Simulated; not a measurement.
How long does CCSD(T) take for CHNS?

CHNS (SMILES [N]=C[S-]) has 4 atoms, and is taken here with a charge of −1 and with spin multiplicity 2. A run at the CCSD(T)/def2-SVPD level (75 basis functions) took 5.1 s, on 1 thread of an Arm Neoverse V2. Every run below took under ten seconds.

Neighbour distances: C–S 1.79 Å, C–N 1.27 Å, C–H 1.12 Å. Single points, run with an electronic-structure code. Settings: unrestricted. Each run used 1 thread of an Arm Neoverse V2.

Method   Basis                        Energy (hartree)  Correlation energy (hartree)  Wall time  Notes
PBE0     def2-TZVPD (129 functions)   −491.43808        –                             4.8 s      also forces
MP2      def2-TZVPPD (142 functions)  −490.95973        −0.49264                      6.0 s      7 frozen orbitals
CCSD(T)  def2-SVPD (75 functions)     −490.69373        −0.46307                      5.1 s      7 frozen orbitals

No ratio to PBE0/def2-TZVPD is drawn for MP2/def2-TZVPPD or CCSD(T)/def2-SVPD, since the runs differ in settings. ⟨S²⟩ of the unrestricted determinant reaches 0.92, against 0.75 for a pure spin state.

Another geometry was used too. Neighbour distances: C–S 1.76 Å, C–N 1.23 Å, C–H 1.11 Å. Single point, computed with an electronic-structure code. Settings: def2-SVPD (75 functions); unrestricted; no search from other starts. r²SCAN-D4 took 2.1 s on 1 thread of an Arm Neoverse V2. Result: energy −491.37402 hartree.

The CCSD(T)/def2-SVPD run was launched with:
    dft run input.yaml --threads 1 --pin off --max-ram 2610MiB --events-out events.jsonl --progress --plain --runs-dir runs

Times are wall-clock times, each measured once on a shared host, where other jobs can slow it. The program was a development build of December 2026, and later builds may differ in speed. Unless noted, its times include a search for a lower state from other starts. Results belong to these settings; their convergence is not shown here.
